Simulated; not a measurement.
# CH2OSi: results and run times by method

CH2OSi has 5 atoms, and is taken here as neutral and with spin multiplicity 1. A run at the B3LYP-D4/def2-TZVPP level (132 basis functions) needed 1.2 s, on 2 threads of an Arm Neoverse V1. Every run below took under ten seconds.

Neighbour distances: Si–O 1.60 Å, C–O 1.30 Å, C–H 1.08 Å. Single points, run with an electronic-structure code. Settings: def2-TZVPP (132 functions). Each run used 2 threads of an Arm Neoverse V1.
- PBE-D4: 2.1 s; energy −403.70954 hartree
- r²SCAN-D4: 4.5 s; energy −403.88596 hartree
- B3LYP-D4: 1.2 s; energy −404.00468 hartree
- PBE0-D4: 1.2 s; energy −403.72052 hartree, HOMO–LUMO gap 2.24 eV
- ωB97M-V: 4.3 s; energy −403.90648 hartree

On like hardware and at like settings, r²SCAN-D4 took about 2.2 times as long as PBE-D4, and ωB97M-V about 2.1 times.

The B3LYP-D4 run was launched with `dft run in.yaml --threads 2 --pin off --events-out ev --progress --plain --max-ram 4352MiB`.

Times are wall-clock times, each measured once on a host shared with other jobs, which makes it rough. The program was a development build of December 2026, and later builds may differ in speed. Unless noted, its times include a search for a lower state from other starts. The results hold for the settings shown, and need not be converged.
